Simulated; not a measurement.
The cost of calculations on C2HNNa

C2HNNa (SMILES N=C=[C][Na]) has 5 atoms, and is taken here as neutral and with spin multiplicity 2. A run at the CCSD(T)/def2-SVP level (62 basis functions) finished in 3.6 s, on 1 thread of an Intel Xeon Platinum 8488C (Sapphire Rapids). Every run below took under ten seconds.

Neighbour distances: Na–C 2.21 Å, C–N 1.27 Å, C–C 1.28 Å, N–H 1.03 Å. Single points, computed with an electronic-structure code. Settings: unrestricted. Each run used 1 thread of an Intel Xeon Platinum 8488C (Sapphire Rapids).

Method   Basis                       Energy (hartree)  Correlation energy (hartree)  Wall time  Notes
MP2      def2-TZVPP (139 functions)  −293.21290        −0.63393                      5.7 s      4 frozen orbitals
CCSD(T)  def2-SVP (62 functions)     −292.79243        −0.42653                      3.6 s      4 frozen orbitals

No ratio is drawn from the two times, since the runs differ in settings. ⟨S²⟩ of the unrestricted determinant reaches 0.92, against 0.75 for a pure spin state.

Another geometry was used too. Neighbour distances: Na–C 2.17 Å, C–N 1.27 Å, C–C 1.25 Å, N–H 1.01 Å. Single point, computed with an electronic-structure code. Settings: def2-SVP (62 functions); unrestricted; no search from other starts. r²SCAN-D4 took 1.8 s on 1 thread of an Intel Xeon Platinum 8488C (Sapphire Rapids). Result: energy −293.48269 hartree.

The CCSD(T)/def2-SVP run was launched with:
    dft run input.yaml --threads 1 --pin off --max-ram 2610MiB --events-out events.jsonl --progress --plain --runs-dir runs

Times are wall-clock times, each measured once on a shared host, where other jobs can slow it. The program was a development build of December 2026, and later builds may differ in speed. Unless noted, its times include a search for a lower state from other starts. The results hold for the settings shown, and need not be converged.
